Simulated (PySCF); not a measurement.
C6H13Al: results and run times by method

C6H13Al (SMILES C[CH2][AlH][CH]1CCC1) has 20 atoms, and is taken here as neutral and with spin multiplicity 1. An NMR calculation at the PBE0/pcSseg-1 level (191 basis functions) needed 39 s in PySCF, on 1 thread of an Intel Xeon Platinum 8259CL (Cascade Lake). Every run below took under five minutes.

Neighbour distances: Al–C 2.01 Å, C–C 1.53 to 1.56 Å, Al–H 1.55 Å, C–H 1.09 to 1.10 Å. NMR calculations, computed with PySCF 2.14.0 (with in-house routines). Settings: density fitting. Each one ran with 1 thread of an Intel Xeon Platinum 8259CL (Cascade Lake).

Method  Basis                     Mean C shielding (ppm)  Mean H shielding (ppm)  HOMO–LUMO gap (eV)  Wall time  Notes
LDA     6-31G* (128 functions)    172.8                   29.48                   3.48                30 s       also field gradients and a triplet excitation
KT2     pcSseg-1 (191 functions)  161.7                   29.31                   3.69                59 s
PBE0    pcSseg-1 (191 functions)  166.6                   29.61                   5.70                39 s       also field gradients

No ratio to LDA/6-31G* is drawn for PBE0/pcSseg-1, since the runs differ in settings.

Each time is the wall time of a single run on a host shared with other jobs, which makes it rough. Results belong to these settings; their convergence is not shown here.
